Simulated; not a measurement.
# How long does HSE06 take for Sr8Ti8HO23?

The system is a supercell of composition Sr8Ti8HO23 with a charge of +1 per cell. A run at the HSE06 level (40 atoms, 1×1×1 shifted k mesh) finished in 81 s, on 7 threads of an Arm Neoverse V2. Every run below took under five minutes.

Cell: 40 atoms, edges of 7.783 Å, angles of 90°, 11.79 Å³ per atom. Single points with forces, populations and analysis of states, run with an electronic-structure code. Settings: a 1×1×1 shifted k mesh; no spin polarisation; symmetry off. Each one ran with 7 threads of an Arm Neoverse V2.
- r²SCAN (plane waves to 500 eV with PAW): 14 s; gap 3.10 eV, largest force 0.057 eV/Å
- HSE06 (plane waves to 420 eV with PAW): 81 s; gap 4.30 eV, largest force 0.151 eV/Å

No cost ratio is given, since the runs differ in settings.

The HSE06 run was launched with `dft run in.yaml --threads 7 --pin off --max-ram 26600MiB --runs-dir r --events-out ev --progress --plain`.

Times are wall-clock times, each measured once on a shared host, where other jobs can slow it. The program was a development build of December 2026, and later builds may differ in speed. Gaps lie between the cell's highest filled and lowest empty level on the k mesh. The 1×1×1 mesh is coarse, and a denser one would cost more. Results belong to these settings; their convergence is not shown here.
